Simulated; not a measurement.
# The cost of calculations on AlSiH4SO

AlSiH4SO (SMILES [SiH3][O][Al][SH]) has 8 atoms, and is taken here as neutral and with spin multiplicity 2. A run at the CCSD(T)/def2-TZVPP level (213 basis functions) needed 95 s, on 4 threads of an Intel Xeon Platinum 8488C (Sapphire Rapids). Every run below took under five minutes.

Neighbour distances include: Al–S 2.20 Å, Si–O 1.63 Å, Al–O 1.69 Å, S–H 1.35 Å. Single points, computed with an electronic-structure code. Settings: unrestricted. Each run used 4 threads of an Intel Xeon Platinum 8488C (Sapphire Rapids).

| Method | Basis | Energy (hartree) | Correlation energy (hartree) | Dipole (D) | Wall time | Notes |
| --- | --- | --- | --- | --- | --- | --- |
| BLYP-D4 | def2-TZVPP (213 functions) | −1007.90828 | – | – | 2.0 s |  |
| revPBE-D4 | def2-TZVPP (213 functions) | −1007.71032 | – | – | 1.9 s |  |
| B97M-V | def2-TZVPP (213 functions) | −1007.65036 | – | – | 6.0 s |  |
| r²SCAN-D4 | def2-TZVPP (213 functions) | −1007.79605 | – | 0.70 | 4.1 s | also forces |
| HSE06-D4 | def2-TZVPP (213 functions) | −1007.43123 | – | – | 3.2 s |  |
| PBE0-D4 | def2-TZVPP (213 functions) | −1007.45520 | – | – | 2.9 s |  |
| ωB97X-V | def2-TZVPP (213 functions) | −1007.73268 | – | – | 7.0 s |  |
| PBE-QIDH | def2-TZVPP (213 functions) | −1007.18299 | – | – | 3.8 s | 16 frozen orbitals |
| MP2 | def2-QZVPP (387 functions) | −1006.43771 | −0.63734 | – | 13 s | 16 frozen orbitals |
| RPA@PBE | def2-TZVPP (213 functions) | −1006.73182 | −1.02220 | – | 4.2 s | 16 frozen orbitals |
| CCSD(T) | def2-TZVPP (213 functions) | −1006.42417 | −0.65562 | – | 95 s | 16 frozen orbitals |

No ratio to BLYP-D4/def2-TZVPP is drawn for the higher levels, because of different settings or searches for a lower state.

The CCSD(T)/def2-TZVPP run was launched with `dft run in.yaml --threads 4 --pin off --events-out ev --progress --plain --max-ram 10444MiB`.

Each time is the wall time of a single run on a host shared with other jobs, which makes it rough. The times of the program are those of a development build of December 2026. Unless noted, its times include a search for a lower state from other starts. Results belong to these settings; their convergence is not shown here.
